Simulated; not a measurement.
# How long does CCSD(T) take for C7H8CuN?

C7H8CuN has 17 atoms, and is taken here as neutral and with spin multiplicity 1. A run at the CCSD(T)/def2-SVP level (183 basis functions) needed 1.9 min, on 4 threads of an Arm Neoverse V2, building on an earlier run.

Neighbour distances include: Cu–N 1.91 Å, Cu–C 1.87 Å, C–N 1.35 Å, C–C 1.35 to 1.40 Å. Single points, computed with an electronic-structure code. Settings: no search from other starts. Each one ran with 4 threads of an Arm Neoverse V2.

| Method | Basis | Energy (hartree) | Correlation energy (hartree) | HOMO–LUMO gap (eV) | Dipole (D) | Wall time | Notes |
| --- | --- | --- | --- | --- | --- | --- | --- |
| PBE-D4 | def2-TZVP (341 functions) | −1966.29768 | – | 1.65 | 7.66 | 6.5 s | started from an earlier run; also forces |
| r²SCAN-D4 | def2-TZVP (341 functions) | −1966.74198 | – | 1.82 | – | 11 s | started from an earlier run |
| HF | STO-3G (66 functions) | −1940.29711 | – | 6.28 | – | 1.9 s |  |
| LC-ωPBE | def2-TZVP (341 functions) | −1966.47988 | – | 8.12 | – | 6.5 s | started from an earlier run |
| PBE0-D4 | def2-TZVP (341 functions) | −1966.30752 | – | 3.44 | – | 11 s | started from an earlier run |
| PBE-QIDH | def2-TZVP (341 functions) | −1965.94650 | – | – | – | 16 s | 17 frozen orbitals; started from an earlier run |
| MP2 | def2-TZVP (341 functions) | −1964.95026 | −1.76365 | – | – | 13 s | 17 frozen orbitals; started from an earlier run |
| RPA@PBE | def2-TZVP (341 functions) | −1965.68495 | −2.62498 | – | – | 18 s | 17 frozen orbitals; started from an earlier run |
| CCSD(T) | def2-SVP (183 functions) | −1964.10311 | −1.49807 | – | – | 1.9 min | 17 frozen orbitals; started from an earlier run |

No ratio to PBE-D4/def2-TZVP is drawn for the higher levels, since the runs differ in settings.

The CCSD(T)/def2-SVP run was launched with `dft run in.yaml --threads 4 --pin off --events-out ev --progress --plain --max-ram 4787MiB`.

Times are wall-clock times, each measured once on a host shared with other jobs, which makes it rough. The times of the program are those of a development build of December 2026. The results hold for the settings shown, and need not be converged.
